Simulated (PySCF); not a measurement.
# What LDA and PBE0 cost for C8H6F4O

C8H6F4O (SMILES COc1ccc(F)c(C(F)(F)F)c1) has 19 atoms, and is taken here as neutral and with spin multiplicity 1. An NMR calculation at the PBE0/pcSseg-1 level (251 basis functions) needed 58 s in PySCF, on 1 thread of an Intel Xeon at 2.6 GHz. Every run below took under a minute.

Neighbour distances: C–F 1.34 Å, C–O 1.35 to 1.41 Å, C–C 1.38 to 1.50 Å, C–H 1.08 to 1.09 Å. NMR calculation, computed with PySCF 2.14.0 (with in-house routines). Settings: pcSseg-1 (251 functions); density fitting. PBE0 took 58 s on 1 thread of an Intel Xeon at 2.6 GHz. Result: mean C shielding 61.5 ppm, mean H shielding 26.08 ppm, HOMO–LUMO gap 5.72 eV.

Another geometry was used too. Neighbour distances: C–F 1.33 to 1.34 Å, C–O 1.35 to 1.42 Å, C–C 1.38 to 1.51 Å, C–H 1.08 to 1.10 Å. NMR calculation, computed with PySCF 2.14.0 (with in-house routines). Settings: pcSseg-1 (251 functions); density fitting; continuum solvent, methanol. LDA took 30 s on 1 thread of an Intel Xeon at 2.6 GHz. Result: mean C shielding 53.6 ppm, mean H shielding 25.30 ppm, HOMO–LUMO gap 3.66 eV.

Times are wall-clock times, each measured once on a shared host, where other jobs can slow it. Results belong to these settings; their convergence is not shown here.
